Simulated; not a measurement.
C2HFIn: results and run times by method

C2HFIn (SMILES [CH-]=[C-][In+][F]) has 5 atoms, and is taken here with a charge of −1 and with spin multiplicity 1. A run at the CCSD(T)/def2-SVPD level (103 basis functions) took 21 s, on 1 thread of an Arm Neoverse V1.

Neighbour distances: In–F 2.10 Å, In–C 2.33 Å, C–C 1.24 Å, C–H 1.08 Å. Single points, run with an electronic-structure code. Settings: core potential. Each one ran with 1 thread of an Arm Neoverse V1.

Method   Basis                        Energy (hartree)  Correlation energy (hartree)  HOMO–LUMO gap (eV)  Wall time  Notes
PBE0     def2-TZVPD (179 functions)   −366.69817        –                             4.13                9.3 s      also forces
MP2      def2-TZVPPD (187 functions)  −365.90187        −0.85116                      –                   8.1 s      7 frozen orbitals
CCSD(T)  def2-SVPD (103 functions)    −365.43989        −0.59844                      –                   21 s       7 frozen orbitals

No ratio to PBE0/def2-TZVPD is drawn for MP2/def2-TZVPPD or CCSD(T)/def2-SVPD, since the runs differ in settings.

Another geometry was used too. Neighbour distances: In–F 2.28 Å, In–C 2.44 Å, C–C 1.21 Å, C–H 1.07 Å. Single point, run with an electronic-structure code. Settings: def2-SVPD (103 functions); no search from other starts; core potential. r²SCAN-D4 took 2.6 s on 1 thread of an Arm Neoverse V1. Result: energy −366.65648 hartree.

The CCSD(T)/def2-SVPD run was launched with:
    dft run input.yaml --threads 1 --pin off --max-ram 2610MiB --events-out events.jsonl --progress --plain --runs-dir runs

Times are wall-clock times, each measured once on a shared host, where other jobs can slow it. The times of the program are those of a development build of December 2026. Unless noted, its times include a search for a lower state from other starts. The results hold for the settings shown, and need not be converged.
